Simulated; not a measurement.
# Timings for CH10N2Si2: r²SCAN, CCSD(T) and more

CH10N2Si2 (SMILES CN([SiH3])[SiH2]N) has 15 atoms, and is taken here as neutral and with spin multiplicity 1. A run at the CCSD(T)/def2-SVP level (128 basis functions) finished in 12 s, on 2 threads of an Intel Xeon Platinum 8488C (Sapphire Rapids). Every run below took under a minute.

Neighbour distances include: Si–N 1.73 to 1.75 Å, C–N 1.46 Å, Si–H 1.49 to 1.50 Å, N–H 1.01 Å. Single points, run with an electronic-structure code. Hardware for each run: 2 threads of an Intel Xeon Platinum 8488C (Sapphire Rapids).
- MP2 (def2-TZVPP, 317 functions; 13 frozen orbitals): 8.7 s; energy −731.47006 hartree, correlation energy −0.85919 hartree
- CCSD(T) (def2-SVP, 128 functions; 13 frozen orbitals): 12 s; energy −730.99916 hartree, correlation energy −0.77759 hartree

No cost ratio is given, since the runs differ in settings.

Another geometry was used too. Neighbour distances include: Si–N 1.73 to 1.75 Å, C–N 1.45 Å, Si–H 1.45 to 1.47 Å, N–H 1.01 Å. Single point, run with an electronic-structure code. Settings: def2-SVP (128 functions); no search from other starts. r²SCAN-D4 took 1.8 s on 2 threads of an Intel Xeon Platinum 8488C (Sapphire Rapids). Result: energy −732.22312 hartree, HOMO–LUMO gap 5.97 eV.

The CCSD(T)/def2-SVP run was launched with `dft run input.yaml --threads 2 --pin off --max-ram 5220MiB --events-out events.jsonl --progress --plain --runs-dir runs`.

Each time is the wall time of a single run on a host shared with other jobs, which makes it rough. The program was a development build of December 2026, and later builds may differ in speed. Unless noted, its times include a search for a lower state from other starts. The results hold for the settings shown, and need not be converged.
